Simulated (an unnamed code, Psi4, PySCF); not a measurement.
# The cost of calculations on CH7NOSi

CH7NOSi (SMILES CO[SiH2][NH2+]) has 11 atoms, and is taken here with a charge of +1 and with spin multiplicity 2.

Neighbour distances include: Si–O 1.59 Å, Si–N 1.71 Å, C–O 1.39 Å, Si–H 1.47 Å. Single points, computed with the unnamed code. Settings: unrestricted. Each one ran with 2 threads of an AMD EPYC (Zen 3).
- r²SCAN-D4 (def2-SVP, 95 functions; no search from other starts): 5.1 s; energy −461.15281 hartree
- HF (STO-3G, 31 functions): 1.2 s; energy −454.44962 hartree

No ratio is drawn from the two times, since the runs differ in settings.

Another geometry was used too. Neighbour distances include: Si–O 1.68 Å, Si–N 1.72 Å, C–O 1.40 Å, Si–H 1.49 Å. Single point, computed with Psi4 1.11. Settings: def2-SVPD (143 functions); unrestricted; density fitting. PBE0 result: energy −460.95237 hartree.

Another geometry was used too. Neighbour distances include: Si–O 1.65 Å, Si–N 1.70 Å, C–O 1.41 Å, Si–H 1.49 Å. Single point, run with PySCF 2.14.0. Settings: def2-TZVP (172 functions); unrestricted. MP2 (4 frozen orbitals) result: energy −460.79316 hartree, correlation energy −0.77886 hartree.

The MP2/def2-TZVP run was launched with `OMP_NUM_THREADS=1 python input.py`.

Each time is the wall time of a single run on a host shared with other jobs, which makes it rough. The unnamed code was a development build of December 2026, and later builds may differ in speed. Unless noted, its times include a search for a lower state from other starts. The results hold for the settings shown, and need not be converged.
